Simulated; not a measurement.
Timings for Ge2HF: PBE, CCSDT(Q) and more

Ge2HF has 4 atoms, and is taken here as neutral and with spin multiplicity 1. A run at the CCSDT(Q)/cc-pVDZ level (73 basis functions) took 37 s, on 1 thread of an Arm Neoverse V2. Every run below took under five minutes.

Neighbour distances: Ge–Ge 2.68 Å, Ge–F 1.77 Å, Ge–H 1.60 Å. Single points, computed with an electronic-structure code.

Method         Basis                    Energy (hartree)  Correlation energy (hartree)  Wall time  Hardware                                            Notes
BLYP           cc-pVDZ (73 functions)   −4254.48547       –                             30 s       1 thread, Arm Neoverse V2                           unrestricted
PBE            cc-pVDZ (73 functions)   −4253.64562       –                             29 s       1 thread, Arm Neoverse V2                           unrestricted
B97M-V         cc-pVDZ (73 functions)   −4253.53941       –                             1.7 min    1 thread, Arm Neoverse V2                           unrestricted
r²SCAN         cc-pVDZ (73 functions)   −4254.29992       –                             82 s       1 thread, Arm Neoverse V2                           unrestricted
HF             cc-pVDZ (73 functions)   −4250.67817       –                             14 s       1 thread, Arm Neoverse V2                           unrestricted
B3LYP          cc-pVDZ (73 functions)   −4254.46066       –                             36 s       1 thread, Arm Neoverse V2                           unrestricted
PBE0           cc-pVDZ (73 functions)   −4253.74396       –                             30 s       1 thread, Arm Neoverse V2                           unrestricted
ωB97M-V        cc-pVDZ (73 functions)   −4254.10879       –                             79 s       1 thread, Arm Neoverse V2                           unrestricted
B2PLYP         cc-pVDZ (73 functions)   −4253.45643       –                             21 s       1 thread, Arm Neoverse V2                           29 frozen orbitals; unrestricted
MP2            STO-3G (42 functions)    −4202.08833       −0.07004                      4.8 s      1 thread, Arm Neoverse V2                           no frozen orbitals; unrestricted; density fitting
RPA@PBE        cc-pVDZ (73 functions)   −4251.17737       −0.55857                      39 s       1 thread, Arm Neoverse V2                           29 frozen orbitals; unrestricted
MRCISD+Q(8,8)  cc-pVDZ (73 functions)   −4251.03555       –                             58 s       1 thread, Arm Neoverse V2                           frozen core
CCSD(T)        cc-pVDZ (73 functions)   −4251.03958       −0.36141                      84 s       1 thread, Arm Neoverse V2                           29 frozen orbitals; unrestricted
CCSD(T)        cc-pVTZ (130 functions)  −4251.32406       −0.46217                      22 s       1 × NVIDIA H100 + 2 threads, AMD EPYC 7R13 (Zen 3)  29 frozen orbitals; unrestricted; also forces
CCSDT(Q)       cc-pVDZ (73 functions)   −4251.03977       −0.37789                      37 s       1 thread, Arm Neoverse V2                           29 frozen orbitals

On like hardware and at like settings, CCSDT(Q)/cc-pVDZ took about 0.64 times as long as MRCISD+Q(8,8)/cc-pVDZ. A ratio under one can come from fewer iterations or a quieter host. No ratio to MRCISD+Q(8,8)/cc-pVDZ is drawn for CCSD(T)/cc-pVDZ or CCSD(T)/cc-pVTZ, since the runs differ in hardware or settings. ⟨S²⟩ of the unrestricted determinant reaches 1.05, against 0.00 for a pure spin state. The T1 diagnostic reaches 0.050, so coupled cluster is less dependable here than usual.

The CCSDT(Q)/cc-pVDZ run was launched with:
    dft run in.yaml --threads 1 --pin off --events-out ev --progress --plain --max-ram 2393MiB

Times are wall-clock times, each measured once on a shared host, where other jobs can slow it. Other jobs may have used the GPU too. The times of the program are those of a development build of December 2026. Unless noted, its times include a search for a lower state from other starts. The results hold for the settings shown, and need not be converged.
